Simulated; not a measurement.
What PBE and PBE0 cost for Ag2Cu

Ag2Cu has 3 atoms, and is taken here with a charge of +1 and with spin multiplicity 3, which need not be its ground state. A run at the PBE0-D4/def2-TZVP level (125 basis functions) needed 3.8 s, on 4 threads of an Intel Xeon at 2.6 GHz. Every run below took under ten seconds.

Neighbour distances: Ag–Cu 2.47 Å. Single points, run with an electronic-structure code. Settings: def2-TZVP (125 functions); unrestricted; no search from other starts; core potential. Each run used 4 threads of an Intel Xeon at 2.6 GHz.

Method     Energy (hartree)  Wall time  Notes
PBE-D4     −1934.02439       2.0 s      started from an earlier run
r²SCAN-D4  −1934.32103       3.6 s      started from an earlier run
PBE0-D4    −1933.98685       3.8 s

No ratio to PBE-D4 is drawn for r²SCAN-D4 or PBE0-D4, because of different settings or a start from an earlier run.

The PBE0-D4 run was launched with:
    dft run in.yaml --threads 4 --pin off --events-out ev --progress --plain --max-ram 3916MiB

Times are wall-clock times, each measured once on a host shared with other jobs, which makes it rough. The program was a development build of December 2026, and later builds may differ in speed. Results belong to these settings; their convergence is not shown here.
